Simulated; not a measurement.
# GeSiNH6: results and run times by method

GeSiNH6 (SMILES [SiH3][NH+]=[GeH2]) has 9 atoms, and is taken here with a charge of +1 and with spin multiplicity 1. A run at the r²SCAN-D4/def2-SVP level (94 basis functions) needed 0.84 s, on 2 threads of an Intel Xeon 6975P-C (Granite Rapids). Every run below took under ten seconds.

Neighbour distances include: Ge–N 1.72 Å, Si–N 1.84 Å, Ge–H 1.50 to 1.51 Å, Si–H 1.46 to 1.47 Å. Single points, run with an electronic-structure code. Each one ran with 2 threads of an Intel Xeon 6975P-C (Granite Rapids).
- r²SCAN-D4 (def2-SVP, 94 functions; no search from other starts): 0.84 s; energy −2424.12253 hartree, HOMO–LUMO gap 4.28 eV
- HF (STO-3G, 38 functions): 0.12 s; energy −2394.45840 hartree

No cost ratio is given, since the runs differ in settings.

The r²SCAN-D4/def2-SVP run was launched with `dft run input.yaml --threads 2 --pin off --max-ram 4350MiB --events-out events.jsonl --progress --plain --runs-dir runs`.

Times are wall-clock times, each measured once on a host shared with other jobs, which makes it rough. The program was a development build of December 2026, and later builds may differ in speed. Unless noted, its times include a search for a lower state from other starts. The results hold for the settings shown, and need not be converged.
